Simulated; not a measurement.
# Timings for In3GaN4: PBEsol, HSE06 and more

The system is a crystal of composition In3GaN4. A run at the HSE06 level (16 atoms, 4×2×2 k mesh) took 53 s, on 4 threads of an Intel Xeon 6975P-C (Granite Rapids). Every run below took under a minute.

Cell: 16 atoms, space group Cmc2_1, edges of 5.559, 6.902 and 6.908 Å, angles of 120°, 90° and 90°, 14.34 Å³ per atom. Single points with bands on a path, run with an electronic-structure code. Settings: no spin polarisation. Hardware for each run: 4 threads of an Intel Xeon 6975P-C (Granite Rapids).
- PBEsol (plane waves to 420 eV with PAW; 4×2×2 mesh; also forces and stress): 3.0 s; gap 0.06 eV, pressure 0.0 GPa, largest force 0.023 eV/Å
- r²SCAN (plane waves to 500 eV with PAW; 6×6×6 mesh; also forces and stress): 31 s; gap 0.42 eV, pressure 0.9 GPa, largest force 0.053 eV/Å
- HSE06 (plane waves to 420 eV with PAW; 4×2×2 mesh): 53 s; gap 1.14 eV

No ratio to PBEsol is drawn for r²SCAN or HSE06, since the runs differ in settings. The gap is 1.08 eV wider with HSE06 than with PBEsol.

The HSE06 run was launched with `dft run input.yaml --threads 4 --pin off --max-ram 10240MiB --backend cpu --events-out ev --progress --plain --runs-dir out`.

Each time is the wall time of a single run on a host shared with other jobs, which makes it rough. The program was a development build of December 2026, and later builds may differ in speed. Gaps are read on the k mesh, which can miss the band edges. Results belong to these settings; their convergence is not shown here.
